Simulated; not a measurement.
# C3H3FS at 11 levels of theory: results, times and hardware

C3H3FS (SMILES C=C1SC1F) has 8 atoms, and is taken here as neutral and with spin multiplicity 1. A run at the CCSD(T)/def2-TZVPP level (208 basis functions) finished in 1.8 min, on 2 threads of an Arm Neoverse V1.

Neighbour distances: C–S 1.73 to 1.82 Å, C–F 1.35 Å, C–C 1.32 to 1.44 Å, C–H 1.08 to 1.09 Å. Single points, computed with an electronic-structure code. Hardware for each run: 2 threads of an Arm Neoverse V1.

| Method | Basis | Energy (hartree) | Correlation energy (hartree) | HOMO–LUMO gap (eV) | Dipole (D) | Wall time | Notes |
| --- | --- | --- | --- | --- | --- | --- | --- |
| LDA | def2-TZVPP (208 functions) | −611.12854 | – | 4.14 | – | 1.4 s |  |
| BLYP-D4 | def2-TZVPP (208 functions) | −614.15583 | – | 4.16 | – | 2.3 s |  |
| B97M-V | def2-TZVPP (208 functions) | −614.06442 | – | 4.68 | – | 12 s |  |
| r²SCAN-D4 | def2-TZVPP (208 functions) | −614.06159 | – | 4.57 | 1.39 | 6.0 s | also forces |
| HSE06-D4 | def2-TZVPP (208 functions) | −613.80949 | – | 5.44 | – | 3.7 s |  |
| PBE0-D4 | def2-TZVPP (208 functions) | −613.82754 | – | 6.22 | – | 3.5 s |  |
| r²SCANh-D4 | def2-TZVPP (208 functions) | −614.04703 | – | 5.32 | – | 6.0 s |  |
| PBE-QIDH | def2-TZVPP (208 functions) | −613.69939 | – | – | – | 6.5 s | 9 frozen orbitals |
| MP2 | def2-QZVPP (388 functions) | −613.33250 | −0.96867 | – | – | 38 s | 9 frozen orbitals |
| RPA@PBE | def2-TZVPP (208 functions) | −613.70639 | −1.42115 | – | – | 6.5 s | 9 frozen orbitals |
| CCSD(T) | def2-TZVPP (208 functions) | −613.31185 | −0.96842 | – | – | 1.8 min | 9 frozen orbitals |

With matching settings and hardware, PBE-QIDH/def2-TZVPP took about 4.5 times as long as LDA/def2-TZVPP, RPA@PBE/def2-TZVPP about 4.5 times and CCSD(T)/def2-TZVPP about 72 times. No ratio to LDA/def2-TZVPP is drawn for r²SCAN-D4/def2-TZVPP or MP2/def2-QZVPP, since the runs differ in settings.

Neighbour distances at the start: C–S 1.76 to 1.86 Å, C–F 1.36 Å, C–C 1.34 to 1.45 Å, C–H 1.10 to 1.11 Å. Geometry optimisations, run with an electronic-structure code.

| Method | Basis | Energy (hartree) | Dipole (D) | Wall time | Hardware |
| --- | --- | --- | --- | --- | --- |
| r²SCAN-D4 | def2-SVP (89 functions) | −613.66702 | 1.47 | 46 s | 1 thread, Arm Neoverse V1 |
| PBE0-D4 | def2-TZVP (179 functions) | −613.82640 | 1.46 | 37 s | 2 threads, Arm Neoverse V1 |

No cost ratio is given, since the runs differ in hardware and settings.

The CCSD(T)/def2-TZVPP run was launched with `dft run in.yaml --threads 2 --pin off --events-out ev --progress --plain --max-ram 4352MiB`.

Times are wall-clock times, each measured once on a shared host, where other jobs can slow it. The program was a development build of December 2026, and later builds may differ in speed. Unless noted, its times include a search for a lower state from other starts. Results belong to these settings; their convergence is not shown here.
